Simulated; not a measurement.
# YSe at 2 levels of theory: results, times and hardware

The system is a crystal of composition YSe. A relaxation of cell and atoms at the r²SCAN level (2 atoms, 12×12×10 k mesh) needed 26 s, on 2 threads of an Intel Xeon Platinum 8488C (Sapphire Rapids). Every run below took under ten minutes.

Starting cell: 2 atoms, space group P-6m2, edges of 3.880, 3.880 and 3.770 Å, angles of 90°, 90° and 120°, 24.57 Å³ per atom. Relaxation of cell and atoms, run with an electronic-structure code. Further output: fields on a grid. Settings: plane waves to 500 eV with PAW; a 12×12×10 k mesh; no spin polarisation. r²SCAN took 26 s on 2 threads of an Intel Xeon Platinum 8488C (Sapphire Rapids). Result: relaxed volume 24.51 Å³/atom, no gap.

Starting cell: 6 atoms, space group P-6m2, edges of 3.926, 3.926 and 11.035 Å, angles of 90°, 90° and 120°, 24.54 Å³ per atom. Relaxation of cell and atoms, computed with an electronic-structure code. Settings: plane waves to 420 eV with PAW; a 12×12×4 k mesh; no spin polarisation. PBE took 5.8 min on 1 thread of an Intel Xeon at 2.5 GHz (Skylake/Cascade Lake). Result: relaxed volume 24.56 Å³/atom, no gap.

The r²SCAN run was launched with `dft run input.yaml --threads 2 --pin off --max-ram 5120MiB --backend cpu --events-out ev --progress --plain --runs-dir out`.

Times are wall-clock times, each measured once on a host shared with other jobs, which makes it rough. The program was a development build of December 2026, and later builds may differ in speed. The results hold for the settings shown, and need not be converged.
